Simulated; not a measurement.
# What PBE and r²SCAN cost for KZnF3

The system is a crystal of composition KZnF3. A run at the r²SCAN level (10 atoms, 8×8×4 k mesh) needed 64 s, on 1 thread of an Intel Xeon Platinum 8259CL (Cascade Lake).

Starting cell: 10 atoms, space group Cmcm, edges of 5.796, 5.796 and 7.914 Å, angles of 90°, 90° and 146.5°, 14.67 Å³ per atom. Relaxation of cell and atoms, run with an electronic-structure code. Settings: plane waves to 420 eV with PAW; a 4×4×2 k mesh; no spin polarisation. PBE took 51 s on 1 thread of an Intel Xeon Platinum 8259CL (Cascade Lake). Result: relaxed volume 14.21 Å³/atom, gap 4.22 eV.

Another cell: 10 atoms, space group Cmcm, edges of 5.849, 5.849 and 7.863 Å, angles of 90°, 90° and 148.1°, 14.20 Å³ per atom. Single point with forces and stress, computed with an electronic-structure code. Settings: plane waves to 500 eV with PAW; an 8×8×4 k mesh; no spin polarisation. r²SCAN took 64 s on 1 thread of an Intel Xeon Platinum 8259CL (Cascade Lake). Result: gap 4.90 eV, pressure −4.3 GPa, largest force 0.231 eV/Å.

The r²SCAN run was launched with `dft run input.yaml --threads 1 --pin off --max-ram 2560MiB --backend cpu --events-out ev --progress --plain --runs-dir out`.

Each time is the wall time of a single run on a host shared with other jobs, which makes it rough. The program was a development build of December 2026, and later builds may differ in speed. Gaps are read on the k mesh, which can miss the band edges. The results hold for the settings shown, and need not be converged.
